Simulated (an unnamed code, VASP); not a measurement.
# How long does G₀W₀@PBE take for CaSe?

The system is a crystal of composition CaSe. A run at the G₀W₀@PBE level (4 atoms, 6×6×2 k mesh) needed 13 min in the unnamed code, on 2 threads of an Arm Neoverse V1.

Cell: 4 atoms, space group P6_3/mmc, edges of 5.006, 5.006 and 5.876 Å, angles of 90°, 90° and 120°, 31.87 Å³ per atom. Single points, computed with the unnamed code. Settings: no spin polarisation. Hardware for each run: 2 threads of an Arm Neoverse V1.

| Method | Basis | k mesh | Gap (eV) | Pressure (GPa) | Wall time | Notes |
| --- | --- | --- | --- | --- | --- | --- |
| PBE | PAW, 420 eV | 6×6×4 | 2.45 | 0.5 | 3.3 s | also forces, stress and bands on a path |
| r²SCAN | PAW, 500 eV | 6×6×4 | 2.89 | 0.0 | 5.7 s | also forces and stress |
| HSE06 | PAW, 420 eV | 6×6×4 | 3.41 | 0.3 | 3.7 min | also forces, stress and bands on a path |
| PBE0 | PAW, 420 eV | 6×6×4 | 4.06 | 0.2 | 3.7 min | also forces, stress and bands on a path |
| G₀W₀@PBE | PAW, 420 eV | 6×6×2 | 3.78 | – | 13 min | 479 empty bands; screening to 140 eV; contour deformation |

No ratio to PBE is drawn for the higher levels, because of different settings or possibly different loads on the hosts. From PBE to HSE06 the gap goes from 2.45 to 3.41 eV. The 3.78 eV of G₀W₀@PBE is a quasiparticle gap; its starting point has 2.44 eV.

Starting cell: 4 atoms, space group P6_3/mmc, edges of 5.030, 5.030 and 5.895 Å, angles of 90°, 90° and 120°, 32.29 Å³ per atom. Relaxations of cell and atoms, computed with VASP 6.6.1. Settings: plane waves to 600 eV with PAW (Ca_sv, Se); a 6×6×4 k mesh; no spin polarisation.

| Method | Relaxed volume (Å³/atom) | Gap (eV) |
| --- | --- | --- |
| LDA | 29.90 | 2.13 |
| r²SCAN | 32.04 | 2.90 |

The cell relaxes to 32.04 Å³ per atom with r²SCAN, against 29.90 with LDA.

The G₀W₀@PBE run was launched with `dft run input.yaml --threads 2 --pin off --max-ram 3686MiB --backend cpu --events-out ev --progress --plain --runs-dir out`.

Times are wall-clock times, each measured once on a shared host, where other jobs can slow it. The unnamed code was a development build of December 2026, and later builds may differ in speed. Gaps are read on the k mesh, which can miss the band edges. The results hold for the settings shown, and need not be converged.
